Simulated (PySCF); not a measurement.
# The cost of calculations on CH3F6NSi2

CH3F6NSi2 has 13 atoms, and is taken here as neutral and with spin multiplicity 1. An NMR calculation at the PBE0/pcSseg-1 level (199 basis functions) finished in 71 s in PySCF, on 1 thread of an Intel Xeon at 2.7 GHz. Every run below took under five minutes.

Neighbour distances: Si–F 1.60 Å, Si–N 1.70 to 1.71 Å, C–N 1.47 Å, C–H 1.10 Å. NMR calculations, run with PySCF 2.14.0 (with in-house routines). Settings: pcSseg-1 (199 functions); density fitting. Hardware for each run: 1 thread of an Intel Xeon at 2.7 GHz.

| Method | Mean C shielding (ppm) | Mean H shielding (ppm) | HOMO–LUMO gap (eV) | Wall time | Notes |
| --- | --- | --- | --- | --- | --- |
| PBE0 | 154.7 | 28.45 | 9.08 | 71 s | also field gradients and fields on a grid |
| ωB97X-D | 154.6 | 28.57 | 12.89 | 56 s |  |

No ratio is drawn from the two times, since the runs differ in settings.

Times are wall-clock times, each measured once on a shared host, where other jobs can slow it. The results hold for the settings shown, and need not be converged.
